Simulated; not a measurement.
# C4H7NOSi: results and run times by method

C4H7NOSi (SMILES Oc1c[nH]cc1[SiH3]) has 14 atoms, and is taken here as neutral and with spin multiplicity 1. A run at the CCSD(T)/def2-SVP level (137 basis functions) finished in 34 s, on 2 threads of an Intel Xeon Platinum 8488C (Sapphire Rapids). Every run below took under a minute.

Neighbour distances include: Si–C 1.86 Å, C–O 1.36 Å, C–N 1.36 to 1.38 Å, C–C 1.38 to 1.44 Å. Single points, computed with an electronic-structure code. Each one ran with 2 threads of an Intel Xeon Platinum 8488C (Sapphire Rapids).

| Method | Basis | Energy (hartree) | Correlation energy (hartree) | Wall time | Notes |
| --- | --- | --- | --- | --- | --- |
| MP2 | def2-TZVPP (326 functions) | −575.09196 | −1.20588 | 16 s | 11 frozen orbitals |
| CCSD(T) | def2-SVP (137 functions) | −574.52326 | −1.06260 | 34 s | 11 frozen orbitals |

No cost ratio is given, since the runs differ in settings.

Another geometry was used too. Neighbour distances include: Si–C 1.87 Å, C–O 1.36 Å, C–N 1.35 to 1.37 Å, C–C 1.37 to 1.42 Å. Single point, run with an electronic-structure code. Settings: def2-SVP (137 functions); no search from other starts. r²SCAN-D4 took 2.0 s on 2 threads of an Intel Xeon Platinum 8488C (Sapphire Rapids). Result: energy −575.60018 hartree, HOMO–LUMO gap 4.71 eV.

The CCSD(T)/def2-SVP run was launched with `dft run input.yaml --threads 2 --pin off --max-ram 5220MiB --events-out events.jsonl --progress --plain --runs-dir runs`.

Times are wall-clock times, each measured once on a shared host, where other jobs can slow it. The times of the program are those of a development build of December 2026. Unless noted, its times include a search for a lower state from other starts. The results hold for the settings shown, and need not be converged.
